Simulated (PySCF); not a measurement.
# Timings for CH10GeO2S3Si3: mPW1PW91 and PBE0

CH10GeO2S3Si3 (SMILES CO[SiH]1[S][GeH2][S][SiH](O[SiH3])S1) has 20 atoms, and is taken here as neutral and with spin multiplicity 1. An NMR calculation at the PBE0/6-31G* level (202 basis functions) finished in 54 s in PySCF, on 1 thread of an Intel Xeon Platinum 8488C (Sapphire Rapids). Every run below took under a minute.

Neighbour distances include: Ge–S 2.21 Å, Si–S 2.13 to 2.16 Å, Si–O 1.60 to 1.64 Å, C–O 1.40 Å. NMR calculations, computed with PySCF 2.14.0 (with in-house routines). Settings: 6-31G* (202 functions); density fitting. Each run used 1 thread of an Intel Xeon Platinum 8488C (Sapphire Rapids).
- PBE0: 54 s; mean C shielding 147.6 ppm, mean H shielding 27.26 ppm, HOMO–LUMO gap 6.68 eV
- mPW1PW91: 54 s; mean C shielding 147.0 ppm, mean H shielding 27.34 ppm, HOMO–LUMO gap 6.68 eV

Times are wall-clock times, each measured once on a host shared with other jobs, which makes it rough. Results belong to these settings; their convergence is not shown here.
